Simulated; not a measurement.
# How long does CCSD(T) take for GeSiNI?

GeSiNI has 4 atoms, and is taken here as neutral and with spin multiplicity 1. A run at the CCSD(T)/def2-SVP level (90 basis functions) took 24 s, on 1 thread of an Intel Xeon at 2.5 GHz (Skylake/Cascade Lake).

Neighbour distances: Ge–I 2.60 Å, Ge–N 1.82 Å, Si–N 1.59 Å. Single points, run with an electronic-structure code. Settings: core potential. Each run used 1 thread of an Intel Xeon at 2.5 GHz (Skylake/Cascade Lake).

| Method | Basis | Energy (hartree) | Correlation energy (hartree) | HOMO–LUMO gap (eV) | Dipole (D) | Wall time | Notes |
| --- | --- | --- | --- | --- | --- | --- | --- |
| PBE0 | def2-TZVPD (193 functions) | −2718.59633 | – | 3.92 | 3.54 | 26 s | also forces |
| MP2 | def2-TZVPP (171 functions) | −2716.49788 | −1.01181 | – | – | 24 s | 19 frozen orbitals |
| CCSD(T) | def2-SVP (90 functions) | −2715.63968 | −0.59744 | – | – | 24 s | 19 frozen orbitals |

No ratio to PBE0/def2-TZVPD is drawn for MP2/def2-TZVPP or CCSD(T)/def2-SVP, since the runs differ in settings.

Another geometry was used too. Neighbour distances: Ge–I 2.62 Å, Ge–N 1.78 Å, Si–N 1.61 Å. Single point, computed with an electronic-structure code. Settings: def2-SVP (90 functions); no search from other starts; core potential. r²SCAN-D4 took 5.1 s on 1 thread of an Intel Xeon at 2.5 GHz (Skylake/Cascade Lake). Result: energy −2718.64716 hartree.

The CCSD(T)/def2-SVP run was launched with `dft run input.yaml --threads 1 --pin off --max-ram 2610MiB --events-out events.jsonl --progress --plain --runs-dir runs`.

Times are wall-clock times, each measured once on a shared host, where other jobs can slow it. The program was a development build of December 2026, and later builds may differ in speed. Unless noted, its times include a search for a lower state from other starts. Results belong to these settings; their convergence is not shown here.
